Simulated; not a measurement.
# Timings for C5H11FSi: r²SCAN, CCSD(T) and more

C5H11FSi (SMILES CCC1CC[SiH]1F) has 18 atoms, and is taken here as neutral and with spin multiplicity 1. A run at the CCSD(T)/def2-SVP level (157 basis functions) finished in 45 s, on 4 threads of an Arm Neoverse V1.

Neighbour distances include: Si–F 1.65 Å, Si–C 1.89 to 1.90 Å, C–C 1.53 to 1.57 Å, Si–H 1.51 Å. Single points, run with an electronic-structure code. Each one ran with 4 threads of an Arm Neoverse V1.
- MP2 (def2-TZVPP, 382 functions; 11 frozen orbitals): 11 s; energy −585.52938 hartree, correlation energy −1.23673 hartree
- CCSD(T) (def2-SVP, 157 functions; 11 frozen orbitals): 45 s; energy −584.94634 hartree, correlation energy −1.09888 hartree

No cost ratio is given, since the runs differ in settings.

Another geometry was used too. Neighbour distances include: Si–F 1.62 Å, Si–C 1.90 to 1.91 Å, C–C 1.52 to 1.55 Å, Si–H 1.45 Å. Single point, computed with an electronic-structure code. Settings: def2-SVP (157 functions); no search from other starts. r²SCAN-D4 took 2.3 s on 4 threads of an Arm Neoverse V1. Result: energy −586.02805 hartree.

The CCSD(T)/def2-SVP run was launched with `dft run input.yaml --threads 4 --pin off --max-ram 7830MiB --events-out events.jsonl --progress --plain --runs-dir runs`.

Times are wall-clock times, each measured once on a shared host, where other jobs can slow it. The times of the program are those of a development build of December 2026. Unless noted, its times include a search for a lower state from other starts. The results hold for the settings shown, and need not be converged.
